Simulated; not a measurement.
How long does r²SCAN take for C2HCl5?

The system is a periodic cell of composition C2HCl5. A relaxation of cell and atoms at the r²SCAN level (32 atoms, 2×2×4 k mesh) needed 12 min, on 8 threads of an Intel Xeon at 2.5 GHz (Skylake/Cascade Lake).

Starting cell: 32 atoms, space group Pnma, edges of 10.465, 10.732 and 6.251 Å, angles of 90°, 21.94 Å³ per atom. Relaxations of cell and atoms, computed with an electronic-structure code. Settings: a 2×2×4 k mesh; no spin polarisation. Hardware for each run: 8 threads of an Intel Xeon at 2.5 GHz (Skylake/Cascade Lake).

Method  Basis        Relaxed volume (Å³/atom)  Gap (eV)  Wall time
LDA     PAW, 420 eV  18.98                     4.29      7.1 min
PBE     PAW, 420 eV  27.94                     4.67      8.7 min
r²SCAN  PAW, 500 eV  22.76                     4.93      12 min

No ratio to PBE is drawn for r²SCAN, since the runs differ in settings.

The r²SCAN run was launched with:
    dft run input.yaml --threads 8 --pin off --max-ram 22528MiB --backend cpu --events-out ev --progress --plain --runs-dir out

Times are wall-clock times, each measured once on a host shared with other jobs, which makes it rough. The times of the program are those of a development build of December 2026. Gaps are read on the k mesh, which can miss the band edges. Results belong to these settings; their convergence is not shown here.
